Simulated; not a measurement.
# Timings for BeSi64: PBE, HSE06 and more

The system is a supercell of composition BeSi64 with a charge of +2 per cell. A run at the HSE06 level (65 atoms, 1×1×1 k mesh) needed 51 s, on one NVIDIA H100 GPU and 2 threads of an AMD EPYC 7R13 (Zen 3). Every run below took under a minute.

Cell: 65 atoms, edges of 10.866 Å, angles of 90°, 19.74 Å³ per atom. Single points with forces, populations and analysis of states, run with an electronic-structure code. Settings: no spin polarisation. Each run used one NVIDIA H100 GPU and 2 threads of an AMD EPYC 7R13 (Zen 3).
- PBE (plane waves to 420 eV with PAW; 1×1×1 shifted mesh; symmetry off): 12 s; gap 0.70 eV, largest force 0.027 eV/Å
- PBEsol (plane waves to 420 eV with PAW; 1×1×1 mesh): 14 s; gap 0.01 eV, largest force 0.350 eV/Å
- r²SCAN (plane waves to 500 eV with PAW; 1×1×1 shifted mesh; symmetry off): 22 s; gap 0.88 eV, largest force 0.053 eV/Å
- HSE06 (plane waves to 420 eV with PAW; 1×1×1 mesh): 51 s; gap 0.52 eV, largest force 0.179 eV/Å

No ratio to PBE is drawn for r²SCAN or HSE06, since the runs differ in settings. The gap is 0.51 eV wider with HSE06 than with PBEsol.

The HSE06 run was launched with `dft run in.yaml --threads 2 --pin off --max-ram 30400MiB --runs-dir r --events-out ev --progress --plain --backend cuda --devices 0, --max-vram 18GiB`.

Times are wall-clock times, each measured once on a shared host, where other jobs can slow it. Other jobs may have used the GPU too. The program was a development build of December 2026, and later builds may differ in speed. Gaps lie between the cell's highest filled and lowest empty level on the k mesh. Results belong to these settings; their convergence is not shown here.
